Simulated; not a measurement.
# Timings for TlGe: PBE and r²SCAN

The system is a crystal of composition TlGe. A relaxation of cell and atoms at the r²SCAN level (4 atoms, 4×4×4 k mesh) took 93 s, on 1 thread of an Intel Xeon Platinum 8259CL (Cascade Lake). Every run below took under five minutes.

Starting cell: 4 atoms, space group P4/mmm, edges of 4.865, 4.865 and 4.164 Å, angles of 90°, 24.64 Å³ per atom. Relaxation of cell and atoms, computed with an electronic-structure code. Settings: plane waves to 500 eV with PAW; a 4×4×4 k mesh; no spin polarisation. r²SCAN took 93 s on 1 thread of an Intel Xeon Platinum 8259CL (Cascade Lake). Result: relaxed volume 24.26 Å³/atom, no gap.

Starting cell: 4 atoms, space group P4/mmm, edges of 4.813, 4.813 and 4.119 Å, angles of 90°, 23.86 Å³ per atom. Relaxation of cell and atoms, computed with an electronic-structure code. Further output: DOS, Bader charges, populations and fields on a grid. Settings: plane waves to 420 eV with PAW; a 7×7×8 k mesh; no spin polarisation; started from an earlier run. PBE took 80 s on 2 threads of an AMD EPYC 7R43 (Zen 3). Result: relaxed volume 25.17 Å³/atom, no gap.

The r²SCAN run was launched with `dft run input.yaml --threads 1 --pin off --max-ram 2560MiB --backend cpu --events-out ev --progress --plain --runs-dir out`.

Times are wall-clock times, each measured once on a shared host, where other jobs can slow it. The program was a development build of December 2026, and later builds may differ in speed. The results hold for the settings shown, and need not be converged.
